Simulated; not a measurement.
# What r²SCAN and CCSD(T) cost for C3H2F2N2

C3H2F2N2 (SMILES Fc1c[nH]c(F)n1) has 9 atoms, and is taken here as neutral and with spin multiplicity 1. A run at the CCSD(T)/def2-SVP level (108 basis functions) finished in 17 s, on 2 threads of an Intel Xeon Platinum 8259CL (Cascade Lake).

Neighbour distances include: C–F 1.31 Å, C–N 1.30 to 1.39 Å, C–C 1.37 Å, N–H 1.01 Å. Single points, computed with an electronic-structure code. Each run used 2 threads of an Intel Xeon Platinum 8259CL (Cascade Lake).

| Method | Basis | Energy (hartree) | Correlation energy (hartree) | Wall time | Notes |
| --- | --- | --- | --- | --- | --- |
| MP2 | def2-TZVPP (245 functions) | −424.04212 | −1.34953 | 8.4 s | 7 frozen orbitals |
| CCSD(T) | def2-SVP (108 functions) | −423.31035 | −1.12193 | 17 s | 7 frozen orbitals |

No ratio is drawn from the two times, since the runs differ in settings.

Another geometry was used too. Neighbour distances include: C–F 1.32 Å, C–N 1.30 to 1.38 Å, C–C 1.36 Å, N–H 1.01 Å. Single point, run with an electronic-structure code. Settings: def2-SVP (108 functions); no search from other starts. r²SCAN-D4 took 2.0 s on 2 threads of an Intel Xeon Platinum 8259CL (Cascade Lake). Result: energy −424.16820 hartree, HOMO–LUMO gap 5.63 eV.

The CCSD(T)/def2-SVP run was launched with `dft run input.yaml --threads 2 --pin off --max-ram 5220MiB --events-out events.jsonl --progress --plain --runs-dir runs`.

Times are wall-clock times, each measured once on a shared host, where other jobs can slow it. The times of the program are those of a development build of December 2026. Unless noted, its times include a search for a lower state from other starts. The results hold for the settings shown, and need not be converged.
